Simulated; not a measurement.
# Timings for FeAu2S3: PBE and r²SCAN

The system is a crystal of composition FeAu2S3. A run at the r²SCAN level (6 atoms, 6×6×10 k mesh) needed 3.2 min, on 1 thread of an Intel Xeon Platinum 8259CL (Cascade Lake).

Cell: 6 atoms, space group P-62m, edges of 6.537, 6.537 and 3.156 Å, angles of 90°, 90° and 120°, 19.46 Å³ per atom. Single points with forces, stress and populations, computed with an electronic-structure code. Settings: a 6×6×10 k mesh; spin-polarised. Each one ran with 1 thread of an Intel Xeon Platinum 8259CL (Cascade Lake).

| Method | Basis | Gap (eV) | Pressure (GPa) | Largest force (eV/Å) | Net moment (μB) | Wall time | Notes |
| --- | --- | --- | --- | --- | --- | --- | --- |
| PBE | PAW, 420 eV | none | 0.0 | 0.008 | 2.65 | 3.9 min | started from an earlier run; also bands on a path, DOS, Bader charges and fields on a grid |
| r²SCAN | PAW, 500 eV | none | 1.2 | – | 3.58 | 3.2 min |  |

No cost ratio is given, since the runs differ in settings.

The r²SCAN run was launched with `dft run input.yaml --threads 1 --pin off --max-ram 2560MiB --backend cpu --events-out ev --progress --plain --runs-dir out`.

Times are wall-clock times, each measured once on a shared host, where other jobs can slow it. The program was a development build of December 2026, and later builds may differ in speed. With spin, its times can include a search for a lower state. Some runs may not have reached the lowest state. Results belong to these settings; their convergence is not shown here.
